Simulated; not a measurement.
# Timings for C2FIn: r²SCAN, CCSD(T) and more

C2FIn (SMILES F[C]=[C+][In]) has 4 atoms, and is taken here with a charge of +1 and with spin multiplicity 2. A run at the CCSD(T)/def2-SVP level (68 basis functions) took 25 s, on 1 thread of an Intel Xeon at 2.5 GHz (Skylake/Cascade Lake). Every run below took under a minute.

Neighbour distances: In–C 2.06 Å, C–F 1.25 Å, C–C 1.22 Å. Single points, computed with an electronic-structure code. Settings: unrestricted; core potential. Each run used 1 thread of an Intel Xeon at 2.5 GHz (Skylake/Cascade Lake).

| Method | Basis | Energy (hartree) | Correlation energy (hartree) | Wall time | Notes |
| --- | --- | --- | --- | --- | --- |
| PBE0 | def2-TZVPD (170 functions) | −365.67063 | – | 27 s | also forces |
| MP2 | def2-TZVPP (143 functions) | −364.85822 | −0.75984 | 41 s | 7 frozen orbitals |
| CCSD(T) | def2-SVP (68 functions) | −364.37908 | −0.49981 | 25 s | 7 frozen orbitals |

No ratio to PBE0/def2-TZVPD is drawn for MP2/def2-TZVPP or CCSD(T)/def2-SVP, since the runs differ in settings.

Another geometry was used too. Neighbour distances: In–C 2.53 Å, C–F 1.26 Å, C–C 1.22 Å. Single point, run with an electronic-structure code. Settings: def2-SVP (68 functions); unrestricted; no search from other starts; core potential. r²SCAN-D4 took 11 s on 1 thread of an Intel Xeon at 2.5 GHz (Skylake/Cascade Lake). Result: energy −365.60668 hartree.

A busy host probably lengthened the run of r²SCAN-D4.

The CCSD(T)/def2-SVP run was launched with `dft run input.yaml --threads 1 --pin off --max-ram 2610MiB --events-out events.jsonl --progress --plain --runs-dir runs`.

Times are wall-clock times, each measured once on a shared host, where other jobs can slow it. The program was a development build of December 2026, and later builds may differ in speed. Unless noted, its times include a search for a lower state from other starts. Results belong to these settings; their convergence is not shown here.
